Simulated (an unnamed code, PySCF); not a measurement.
# How long does CCSD(T) take for C3H6BNO2?

C3H6BNO2 (SMILES C=C(C=N)B(O)O) has 13 atoms, and is taken here as neutral and with spin multiplicity 1. A run at the CCSD(T)/def2-SVP level (128 basis functions) needed 33 s in the unnamed code, on 2 threads of an Intel Xeon at 2.7 GHz.

Neighbour distances include: C–N 1.28 Å, B–O 1.35 to 1.37 Å, C–C 1.35 to 1.47 Å, B–C 1.59 Å. Single points, computed with the unnamed code. Hardware for each run: 2 threads of an Intel Xeon at 2.7 GHz.

| Method | Basis | Energy (hartree) | Correlation energy (hartree) | Wall time | Notes |
| --- | --- | --- | --- | --- | --- |
| MP2 | def2-TZVPP (301 functions) | −347.44817 | −1.25255 | 15 s | 7 frozen orbitals |
| CCSD(T) | def2-SVP (128 functions) | −346.88211 | −1.09045 | 33 s | 7 frozen orbitals |

No cost ratio is given, since the runs differ in settings.

Another geometry was used too. Neighbour distances include: C–N 1.26 Å, B–O 1.35 to 1.36 Å, C–C 1.34 to 1.47 Å, B–C 1.59 Å. NMR calculation with field gradients, computed with PySCF 2.14.0 (with in-house routines). Settings: pcSseg-1 (149 functions); density fitting; PBE0. Result: mean C shielding 32.2 ppm, mean H shielding 24.77 ppm, HOMO–LUMO gap 5.72 eV.

Another geometry was used too. Neighbour distances include: C–N 1.27 Å, B–O 1.35 Å, C–C 1.34 to 1.46 Å, B–C 1.60 Å. Single point, run with the unnamed code. Settings: def2-SVP (128 functions); no search from other starts. r²SCAN-D4 took 2.3 s on 2 threads of an Intel Xeon at 2.7 GHz. Result: energy −347.62089 hartree.

The CCSD(T)/def2-SVP run was launched with `dft run input.yaml --threads 2 --pin off --max-ram 4350MiB --events-out events.jsonl --progress --plain --runs-dir runs`.

Times are wall-clock times, each measured once on a shared host, where other jobs can slow it. The times of the unnamed code are those of a development build of December 2026. Unless noted, its times include a search for a lower state from other starts. Results belong to these settings; their convergence is not shown here.
